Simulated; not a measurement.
# How long does PBE0 take for C2H4F?

C2H4F (SMILES [CH2+]CF) has 7 atoms, and is taken here with a charge of +1 and with spin multiplicity 1. A geometry optimisation at the PBE0-D4/def2-TZVP level (117 basis functions) took 46 s, on 2 threads of an Intel Xeon Platinum 8488C (Sapphire Rapids). Every run below took under a minute.

Neighbour distances: C–F 1.33 Å, C–C 1.39 Å, C–H 1.09 to 1.13 Å. Single points, computed with an electronic-structure code. Each run used 1 thread of an Arm Neoverse V1.

| Method | Basis | Energy (hartree) | Wall time | Notes |
| --- | --- | --- | --- | --- |
| r²SCAN-D4 | def2-SVP (62 functions) | −177.82961 | 1.4 s | no search from other starts |
| HF | STO-3G (19 functions) | −174.82258 | 0.10 s |  |

No ratio is drawn from the two times, since the runs differ in settings.

Neighbour distances at the start: C–F 1.33 Å, C–C 1.39 Å, C–H 1.09 to 1.13 Å. Geometry optimisation, run with an electronic-structure code. Settings: def2-TZVP (117 functions). PBE0-D4 took 46 s on 2 threads of an Intel Xeon Platinum 8488C (Sapphire Rapids). Result: energy −177.98920 hartree.

The PBE0-D4/def2-TZVP run was launched with `dft run in.yaml --threads 2 --pin off --events-out ev --progress --plain --max-ram 4352MiB`.

Times are wall-clock times, each measured once on a host shared with other jobs, which makes it rough. The program was a development build of December 2026, and later builds may differ in speed. Unless noted, its times include a search for a lower state from other starts. Results belong to these settings; their convergence is not shown here.
